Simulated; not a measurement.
# The cost of calculations on MnFeSi2

The system is a periodic cell of composition MnFeSi2. A relaxation of cell and atoms at the r²SCAN level (16 atoms, 8×6×6 k mesh) took 41 min, on 4 threads of an Intel Xeon 6975P-C (Granite Rapids).

Starting cell: 16 atoms, space group P1, edges of 4.443, 6.284 and 6.284 Å, angles of 90°, 10.96 Å³ per atom. Relaxations of cell and atoms, run with an electronic-structure code. Settings: an 8×6×6 k mesh.
- PBE (plane waves to 420 eV with PAW; no spin polarisation; also fields on a grid): 5.7 min on 4 threads of an Intel Xeon Platinum 8488C (Sapphire Rapids); relaxed volume 11.19 Å³/atom, no gap
- PBEsol (plane waves to 420 eV with PAW; spin-polarised; also populations): 34 min on 4 threads of an AMD EPYC 7R43 (Zen 3); relaxed volume 10.92 Å³/atom, no gap, net moment 4.13 μB
- r²SCAN (plane waves to 500 eV with PAW; spin-polarised; also populations and fields on a grid): 41 min on 4 threads of an Intel Xeon 6975P-C (Granite Rapids); relaxed volume 11.35 Å³/atom, no gap, net moment 12.36 μB

No ratio to PBE is drawn for r²SCAN, since the runs differ in hardware and settings.

The r²SCAN run was launched with `dft run input.yaml --threads 4 --pin off --max-ram 10240MiB --backend cpu --events-out ev --progress --plain --runs-dir out`.

Each time is the wall time of a single run on a host shared with other jobs, which makes it rough. The program was a development build of December 2026, and later builds may differ in speed. With spin, its times can include a search for a lower state. Some runs may not have reached the lowest state. The results hold for the settings shown, and need not be converged.
